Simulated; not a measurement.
# CH5GaS at 3 levels of theory: results, times and hardware

CH5GaS has 8 atoms, and is taken here as neutral and with spin multiplicity 3, which need not be its ground state. A run at the PBE0-D4/def2-TZVP level (146 basis functions) took 4.0 s, on 4 threads of an Arm Neoverse V2.

Neighbour distances: Ga–S 2.18 Å, C–S 1.82 Å, Ga–H 1.56 to 1.57 Å, C–H 1.09 Å. Single points, run with an electronic-structure code. Settings: def2-TZVP (146 functions); unrestricted; no search from other starts. Each run used 4 threads of an Arm Neoverse V2.

| Method | Energy (hartree) | Wall time | Notes |
| --- | --- | --- | --- |
| PBE-D4 | −2363.52909 | 2.8 s | started from an earlier run |
| r²SCAN-D4 | −2363.98991 | 6.0 s | started from an earlier run |
| PBE0-D4 | −2363.60919 | 4.0 s |  |

No ratio to PBE-D4 is drawn for r²SCAN-D4 or PBE0-D4, because of different settings or a start from an earlier run.

The PBE0-D4 run was launched with `dft run in.yaml --threads 4 --pin off --events-out ev --progress --plain --max-ram 3916MiB`.

Each time is the wall time of a single run on a host shared with other jobs, which makes it rough. The program was a development build of December 2026, and later builds may differ in speed. Results belong to these settings; their convergence is not shown here.
